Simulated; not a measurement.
What HF and r²SCAN cost for CH3MgSSi

CH3MgSSi (SMILES C1[SiH+][Mg][S]1) has 7 atoms, and is taken here with a charge of +1 and with spin multiplicity 1. A run at the r²SCAN-D4/def2-SVP level (83 basis functions) needed 1.6 s, on 2 threads of an Intel Xeon at 2.7 GHz. Every run below took under ten seconds.

Neighbour distances include: Mg–S 2.30 Å, Mg–Si 2.74 Å, C–S 1.83 Å, Si–C 1.94 Å. Single points, computed with an electronic-structure code. Hardware for each run: 2 threads of an Intel Xeon at 2.7 GHz.

Method     Basis                    Energy (hartree)  Wall time  Notes
r²SCAN-D4  def2-SVP (83 functions)  −926.96385        1.6 s      no search from other starts
HF         STO-3G (35 functions)    −914.89008        0.22 s

No cost ratio is given, since the runs differ in settings.

The r²SCAN-D4/def2-SVP run was launched with:
    dft run input.yaml --threads 2 --pin off --max-ram 4350MiB --events-out events.jsonl --progress --plain --runs-dir runs

Each time is the wall time of a single run on a shared host, where other jobs can slow it. The times of the program are those of a development build of December 2026. Unless noted, its times include a search for a lower state from other starts. The results hold for the settings shown, and need not be converged.
